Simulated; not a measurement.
Timings for CH4InN: SVWN5 and ωB97X

CH4InN has 7 atoms, and is taken here with a charge of −1 and with spin multiplicity 2. A run at the ωB97X/def2-mTZVPP level (99 basis functions) took 1.9 min, on 2 threads of an Arm Neoverse V1. Every run below took under five minutes.

Neighbour distances include: In–N 2.59 Å, C–N 1.26 Å, In–H 1.86 Å, N–H 1.02 Å. Single point, computed with an electronic-structure code. Settings: ANO-RCC-VTZP (184 functions); unrestricted. SVWN5 took 14 s on 2 threads of an Arm Neoverse V1. Result: energy −5969.56537 hartree.

Another geometry was used too. Neighbour distances: C–N 1.58 Å, N–H 1.27 Å. No bond of normal length joins its 5 pieces, which come within 1.36 Å. The geometry need not be a minimum. Single point, computed with an electronic-structure code. Settings: def2-mTZVPP (99 functions); unrestricted; core potential. ωB97X took 1.9 min on 2 threads of an Arm Neoverse V1. Result: energy −285.22215 hartree.

The ωB97X/def2-mTZVPP run was launched with:
    dft run in.yaml --threads 2 --pin off --events-out ev --progress --plain --max-ram 4352MiB

Times are wall-clock times, each measured once on a host shared with other jobs, which makes it rough. The program was a development build of December 2026, and later builds may differ in speed. Unless noted, its times include a search for a lower state from other starts. Results belong to these settings; their convergence is not shown here.
